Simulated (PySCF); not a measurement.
What M06-L and ωB97X cost for CF3S

CF3S (SMILES F[S+]=C(F)F) has 5 atoms, and is taken here with a charge of +1 and with spin multiplicity 1. A run at the ωB97X-D3(BJ)/def2-TZVP level (161 basis functions) took 4.2 s in PySCF, on 1 thread of an Intel Xeon Platinum 8488C (Sapphire Rapids). Every run below took under a minute.

Neighbour distances: S–F 1.58 Å, C–S 1.68 Å, C–F 1.25 to 1.26 Å. Single points, computed with PySCF 2.14.0 (with in-house routines). Settings: density fitting. Each run used 1 thread of an Intel Xeon Platinum 8488C (Sapphire Rapids).

Method        Basis                      Energy (hartree)  HOMO–LUMO gap (eV)  Wall time
M06-L         cc-pVTZ (154 functions)    −735.52268        4.61                12 s
HF            def2-SVPD (116 functions)  −732.93889        13.52               0.69 s
ωB97X-D3(BJ)  def2-TZVP (161 functions)  −735.63111        11.11               4.2 s

No ratio to M06-L/cc-pVTZ is drawn for ωB97X-D3(BJ)/def2-TZVP, since the runs differ in settings.

Times are wall-clock times, each measured once on a shared host, where other jobs can slow it. Results belong to these settings; their convergence is not shown here.
